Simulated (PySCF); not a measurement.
# AlH5O at 9 levels of theory: results, times and hardware

AlH5O has 7 atoms, and is taken here as neutral and with spin multiplicity 1. A run at the CCSD(T)/def2-TZVPP level (143 basis functions) needed 88 s in PySCF, on 1 thread of an AMD EPYC 7R43 (Zen 3). Every run below took under five minutes.

Neighbour distances: Al–O 1.87 Å, Al–H 1.58 to 1.79 Å, O–H 0.96 Å. The geometry comes from a search for a transition state. Single points, computed with PySCF 2.14.0. Settings: def2-TZVPP (143 functions); density fitting. Hardware for each run: 1 thread of an AMD EPYC 7R43 (Zen 3).

| Method | Energy (hartree) | Correlation energy (hartree) | HOMO–LUMO gap (eV) | Dipole (D) | Wall time | Notes |
| --- | --- | --- | --- | --- | --- | --- |
| PBE-D4 | −320.44942 | – | 5.49 | 2.00 | 8.7 s |  |
| SVWN5 | −319.04175 | – | 5.33 | 2.00 | 6.9 s |  |
| r²SCAN-D4 | −320.60912 | – | 6.24 | 2.05 | 14 s |  |
| B3LYP-D4 | −320.71132 | – | 7.17 | 1.98 | 6.3 s |  |
| PBE0-D4 | −320.47383 | – | 7.60 | 1.99 | 6.3 s |  |
| ωB97M-V | −320.61323 | – | 11.40 | 2.01 | 48 s |  |
| PBE-QIDH | −320.37420 | – | – | – | 8.1 s | 6 frozen orbitals |
| MP2 | −320.06827 | −0.37714 | – | – | 1.6 s | 6 frozen orbitals |
| CCSD(T) | −320.10453 | −0.41340 | – | – | 88 s | 6 frozen orbitals |

With matching settings and hardware, r²SCAN-D4 took about 1.7 times as long as PBE-D4, PBE0-D4 about 0.72 times and PBE-QIDH about as long. A ratio under one can come from fewer iterations or a quieter host. No ratio to PBE-D4 is drawn for ωB97M-V, MP2 or CCSD(T), because of a very short run or possibly different loads on the hosts. MP2 gives 91 % of the correlation energy of CCSD(T).

The CCSD(T) run was launched with `python input.py`.

Each time is the wall time of a single run on a host shared with other jobs, which makes it rough. Results belong to these settings; their convergence is not shown here.
